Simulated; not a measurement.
# How long does r²SCAN take for La2Br5?

The system is a crystal of composition La2Br5. A relaxation of cell and atoms at the r²SCAN level (14 atoms, 4×7×2 k mesh) needed 83 s, on 4 threads of an AMD EPYC 9R45 (Zen 5).

Starting cell: 14 atoms, space group P2_1/m, edges of 7.891, 4.249 and 13.423 Å, angles of 90°, 91.6° and 90°, 32.13 Å³ per atom. Relaxation of cell and atoms, computed with an electronic-structure code. Settings: plane waves to 500 eV with PAW (an earlier set); a 4×7×2 k mesh; no spin polarisation. r²SCAN took 83 s on 4 threads of an AMD EPYC 9R45 (Zen 5). Result: relaxed volume 32.99 Å³/atom, no gap.

Starting cell: 14 atoms, space group P2_1/m, edges of 7.919, 4.292 and 13.617 Å, angles of 90°, 91° and 90°, 33.05 Å³ per atom. Relaxation of cell and atoms, computed with an electronic-structure code. Settings: plane waves to 420 eV with PAW; a 4×8×4 k mesh; no spin polarisation. PBE took 28 min on 1 thread of an Intel Xeon at 2.5 GHz (Skylake/Cascade Lake). Result: relaxed volume 33.62 Å³/atom, no gap.

The r²SCAN run was launched with `dft run input.yaml --threads 4 --pin off --max-ram 10240MiB --backend cpu --events-out ev --progress --plain --runs-dir out`.

Times are wall-clock times, each measured once on a host shared with other jobs, which makes it rough. The times of the program are those of a development build of December 2026. Results belong to these settings; their convergence is not shown here.
